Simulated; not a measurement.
# What PBE and PBE0 cost for VF6

VF6 has 7 atoms, and is taken here with a charge of −1 and with spin multiplicity 3, which need not be its ground state. A run at the PBE0-D4/def2-TZVPD level (288 basis functions) finished in 83 s, on 4 threads of an Arm Neoverse N1. Every run below took under five minutes.

Neighbour distances: V–F 1.86 to 1.89 Å. Single points, computed with an electronic-structure code. Settings: def2-TZVPD (288 functions); unrestricted; no search from other starts. Each one ran with 4 threads of an Arm Neoverse N1.

| Method | Energy (hartree) | Wall time | Notes |
| --- | --- | --- | --- |
| PBE-D4 | −1542.83962 | 72 s | started from an earlier run |
| PBE0-D4 | −1542.77172 | 83 s |  |
| r²SCANh-D4 | −1543.26375 | 1.9 min | started from an earlier run |

No ratio to PBE-D4 is drawn for PBE0-D4 or r²SCANh-D4, because of different settings or a start from an earlier run.

The PBE0-D4 run was launched with `dft run in.yaml --threads 4 --pin off --events-out ev --progress --plain --max-ram 8704MiB`.

Each time is the wall time of a single run on a host shared with other jobs, which makes it rough. The times of the program are those of a development build of December 2026. The results hold for the settings shown, and need not be converged.
